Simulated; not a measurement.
# TiAl9 at 3 levels of theory: results, times and hardware

TiAl9 has 10 atoms, and is taken here as neutral and with spin multiplicity 2. A run at the PBE0-D4/def2-TZVP level (378 basis functions) needed 3.2 min, on 4 threads of an Arm Neoverse V1, building on an earlier run. Every run below took under five minutes.

Neighbour distances: Ti–Al 2.58 to 2.74 Å, Al–Al 2.60 to 2.92 Å. Single points, computed with an electronic-structure code. Settings: def2-TZVP (378 functions); unrestricted; no search from other starts; started from an earlier run. Each run used 4 threads of an Arm Neoverse V1.
- PBE-D4 (also forces): 48 s; energy −3030.07837 hartree, dipole 1.06 D
- r²SCAN-D4: 4.8 min; energy −3031.17734 hartree
- PBE0-D4: 3.2 min; energy −3030.22976 hartree

No ratio to PBE-D4 is drawn for r²SCAN-D4 or PBE0-D4, since the runs differ in settings. ⟨S²⟩ of the unrestricted determinant reaches 1.47, against 0.75 for a pure spin state.

The PBE0-D4 run was launched with `dft run in.yaml --threads 4 --pin off --events-out ev --progress --plain --max-ram 6963MiB`.

Times are wall-clock times, each measured once on a shared host, where other jobs can slow it. The program was a development build of December 2026, and later builds may differ in speed. Results belong to these settings; their convergence is not shown here.
